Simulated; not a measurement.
# CH7BSi2: results and run times by method

CH7BSi2 has 11 atoms, and is taken here with a charge of +1 and with spin multiplicity 2. A run at the r²SCAN0-D4/6-31++G** level (122 basis functions) finished in 16 s, on 2 threads of an Arm Neoverse V1.

Neighbour distances include: Si–C 1.87 to 1.92 Å, B–Si 1.94 Å, B–C 1.51 Å, Si–H 1.48 to 1.49 Å. Single points, computed with an electronic-structure code. Settings: unrestricted. Each one ran with 2 threads of an Arm Neoverse V1.
- revPBE-D3(BJ) (6-31G*, 78 functions; also forces): 4.3 s; energy −645.60181 hartree
- r²SCAN0-D4 (6-31++G**, 122 functions): 16 s; energy −645.62033 hartree

No ratio is drawn from the two times, since the runs differ in settings.

Another geometry was used too. Neighbour distances include: Si–C 2.08 to 2.20 Å, B–Si 1.98 Å, B–C 1.07 Å, Si–H 1.25 to 1.76 Å. No bond of normal length joins CH6BSi2 and H, which come within 1.82 Å. The geometry need not be a minimum. Single point, run with an electronic-structure code. Settings: STO-3G (35 functions); unrestricted. CCSD (12 frozen orbitals) took 0.55 s on 2 threads of an Arm Neoverse V1. Result: energy −636.57310 hartree, correlation energy −0.25835 hartree.

The r²SCAN0-D4/6-31++G** run was launched with `dft run in.yaml --threads 2 --pin off --events-out ev --progress --plain --max-ram 4352MiB`.

Each time is the wall time of a single run on a shared host, where other jobs can slow it. The program was a development build of December 2026, and later builds may differ in speed. Unless noted, its times include a search for a lower state from other starts. Results belong to these settings; their convergence is not shown here.
